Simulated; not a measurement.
# The cost of calculations on C7H14

C7H14 has 21 atoms, and is taken here with a charge of +1 and with spin multiplicity 2. A run at the CCSD(T)/def2-TZVPP level (413 basis functions) took 4.4 min, on one NVIDIA H100 GPU and 2 threads of an AMD EPYC 7R13 (Zen 3). Every run below took under five minutes.

Neighbour distances: C–C 1.33 to 1.53 Å, C–H 1.08 to 1.10 Å. Single points, run with an electronic-structure code. Settings: unrestricted. Each run used one NVIDIA H100 GPU and 2 threads of an AMD EPYC 7R13 (Zen 3).

| Method | Basis | Energy (hartree) | Correlation energy (hartree) | Wall time | Notes |
| --- | --- | --- | --- | --- | --- |
| PBE-D4 | def2-TZVPP (413 functions) | −274.53939 | – | 9.5 s |  |
| r²SCAN-D4 | def2-TZVPP (413 functions) | −274.74822 | – | 9.5 s |  |
| B3LYP-D4 | def2-TZVPP (413 functions) | −274.95279 | – | 12 s |  |
| PBE0-D4 | def2-TZVPP (413 functions) | −274.58178 | – | 7.0 s |  |
| ωB97M-V | def2-TZVPP (413 functions) | −274.74903 | – | 6.0 s |  |
| B2PLYP | def2-TZVPP (413 functions) | −274.64065 | – | 3.9 s | 7 frozen orbitals |
| MP2 | def2-QZVPP (819 functions) | −274.24370 | −1.21863 | 15 s | 7 frozen orbitals |
| CCSD(T) | def2-TZVPP (413 functions) | −274.28968 | −1.27752 | 4.4 min | 7 frozen orbitals |

No ratio to PBE-D4/def2-TZVPP is drawn for the higher levels, because of different settings or searches for a lower state.

The CCSD(T)/def2-TZVPP run was launched with `dft run in.yaml --threads 2 --pin off --events-out ev --progress --plain --max-ram 32768MiB --backend cuda --devices 0, --max-vram 18GiB`.

Each time is the wall time of a single run on a shared host, where other jobs can slow it. Other jobs may have used the GPU too. The program was a development build of December 2026, and later builds may differ in speed. Unless noted, its times include a search for a lower state from other starts. The results hold for the settings shown, and need not be converged.
